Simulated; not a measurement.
# The cost of calculations on CH6AlFOSn

CH6AlFOSn has 11 atoms, and is taken here as neutral and with spin multiplicity 1. A run at the r²SCAN-D4/def2-SVP level (116 basis functions) took 3.3 s, on 2 threads of an AMD EPYC 7R43 (Zen 3).

Neighbour distances include: Al–Sn 3.15 Å, Sn–O 2.29 Å, Al–F 1.67 Å, Al–O 1.80 Å. Single points, computed with an electronic-structure code. Each run used 2 threads of an AMD EPYC 7R43 (Zen 3).
- r²SCAN-D4 (def2-SVP, 116 functions; no search from other starts; core potential): 3.3 s; energy −673.30816 hartree, HOMO–LUMO gap 1.53 eV
- HF (STO-3G, 57 functions): 0.87 s; energy −6415.06944 hartree

No ratio is drawn from the two times, since the runs differ in settings.

The r²SCAN-D4/def2-SVP run was launched with `dft run input.yaml --threads 2 --pin off --max-ram 4350MiB --events-out events.jsonl --progress --plain --runs-dir runs`.

Times are wall-clock times, each measured once on a host shared with other jobs, which makes it rough. The times of the program are those of a development build of December 2026. Unless noted, its times include a search for a lower state from other starts. The results hold for the settings shown, and need not be converged.
